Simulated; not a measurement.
# What LDA and CCSD(T) cost for CH3F2SSi

CH3F2SSi (SMILES C[Si](F)(F)[S]) has 8 atoms, and is taken here as neutral and with spin multiplicity 2. A run at the CCSD(T)/def2-TZVPP level (219 basis functions) finished in 5.0 s, on one NVIDIA H100 GPU and 2 threads of an AMD EPYC 7R13 (Zen 3).

Neighbour distances: Si–S 2.11 Å, Si–F 1.59 Å, Si–C 1.84 Å, C–H 1.09 Å. Single points, computed with an electronic-structure code. Settings: unrestricted.

| Method | Basis | Energy (hartree) | Correlation energy (hartree) | Dipole (D) | Wall time | Hardware | Notes |
| --- | --- | --- | --- | --- | --- | --- | --- |
| LDA | def2-TZVPP (219 functions) | −923.37872 | – | – | 7.0 s | 2 threads, AMD EPYC 7R13 (Zen 3) |  |
| revPBE-D4 | def2-TZVPP (219 functions) | −927.35143 | – | – | 15 s | 2 threads, AMD EPYC 7R13 (Zen 3) |  |
| B97M-V | def2-TZVPP (219 functions) | −927.30982 | – | – | 48 s | 2 threads, AMD EPYC 7R13 (Zen 3) |  |
| r²SCAN-D4 | def2-TZVPP (219 functions) | −927.40197 | – | 2.12 | 46 s | 2 threads, AMD EPYC 7R13 (Zen 3) | also forces |
| HSE06-D4 | def2-TZVPP (219 functions) | −927.03608 | – | – | 22 s | 2 threads, AMD EPYC 7R13 (Zen 3) |  |
| PBE0-D4 | def2-TZVPP (219 functions) | −927.06069 | – | – | 19 s | 2 threads, AMD EPYC 7R13 (Zen 3) |  |
| r²SCAN0-D4 | def2-TZVPP (219 functions) | −927.36631 | – | – | 35 s | 2 threads, AMD EPYC 7R13 (Zen 3) |  |
| PBE-QIDH | def2-TZVPP (219 functions) | −926.85983 | – | – | 23 s | 2 threads, AMD EPYC 7R13 (Zen 3) | 13 frozen orbitals |
| MP2 | def2-mTZVPP (136 functions) | −926.14276 | −0.90727 | – | 34 s | 2 threads, AMD EPYC 7R13 (Zen 3) | no frozen orbitals; also forces |
| RPA@PBE | def2-TZVPP (219 functions) | −926.67544 | −1.48416 | – | 30 s | 2 threads, AMD EPYC 7R13 (Zen 3) | 13 frozen orbitals |
| CCSD(T) | def2-TZVPP (219 functions) | −926.25465 | −0.99747 | – | 5.0 s | 1 × NVIDIA H100 + 2 threads, AMD EPYC 7R13 (Zen 3) | 13 frozen orbitals |

No ratio to LDA/def2-TZVPP is drawn for the higher levels, because of different hardware or settings or searches for a lower state.

The CCSD(T)/def2-TZVPP run was launched with `dft run in.yaml --threads 2 --pin off --events-out ev --progress --plain --max-ram 22528MiB --backend cuda --devices 0, --max-vram 18GiB`.

Times are wall-clock times, each measured once on a shared host, where other jobs can slow it. Other jobs may have used the GPU too. The times of the program are those of a development build of December 2026. Unless noted, its times include a search for a lower state from other starts. Results belong to these settings; their convergence is not shown here.
